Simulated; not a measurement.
# How long does CCSD(T) take for C2H5BOS?

C2H5BOS has 10 atoms, and is taken here as neutral and with spin multiplicity 1. A run at the CCSD(T)/def2-TZVPP level (236 basis functions) finished in 2.7 min, on 4 threads of an Arm Neoverse N1. Every run below took under five minutes.

Neighbour distances include: C–S 1.83 to 1.98 Å, B–S 1.98 Å, C–O 1.36 Å, B–C 1.54 to 1.56 Å. Single points, run with an electronic-structure code. Each run used 4 threads of an Arm Neoverse N1.

| Method | Basis | Energy (hartree) | Correlation energy (hartree) | HOMO–LUMO gap (eV) | Dipole (D) | Wall time | Notes |
| --- | --- | --- | --- | --- | --- | --- | --- |
| PBE-D4 | def2-TZVPP (236 functions) | −577.16459 | – | 4.86 | 2.49 | 3.8 s | also forces |
| r²SCAN-D4 | def2-TZVPP (236 functions) | −577.42440 | – | 5.35 | 2.51 | 7.5 s | also forces |
| PBE0-D4 | def2-TZVPP (236 functions) | −577.20886 | – | 7.03 | – | 3.9 s |  |
| ωB97M-V | def2-TZVPP (236 functions) | −577.45391 | – | 11.06 | 2.50 | 16 s | also forces |
| ωB97X-V | def2-TZVPP (236 functions) | −577.43334 | – | 11.47 | – | 11 s |  |
| B2PLYP | def2-TZVPP (236 functions) | −577.27202 | – | – | – | 8.0 s | 9 frozen orbitals |
| MP2 | def2-QZVPP (448 functions) | −576.70998 | −0.92009 | – | – | 31 s | 9 frozen orbitals |
| CCSD(T) | def2-TZVPP (236 functions) | −576.70334 | −0.93276 | – | – | 2.7 min | 9 frozen orbitals |

With matching settings and hardware, r²SCAN-D4/def2-TZVPP took about 2.0 times as long as PBE-D4/def2-TZVPP, and ωB97M-V/def2-TZVPP about 4.2 times. No ratio to PBE-D4/def2-TZVPP is drawn for the other higher levels, since the runs differ in settings.

The CCSD(T)/def2-TZVPP run was launched with `dft run in.yaml --threads 4 --pin off --events-out ev --progress --plain --max-ram 10444MiB`.

Each time is the wall time of a single run on a host shared with other jobs, which makes it rough. The program was a development build of December 2026, and later builds may differ in speed. Unless noted, its times include a search for a lower state from other starts. The results hold for the settings shown, and need not be converged.
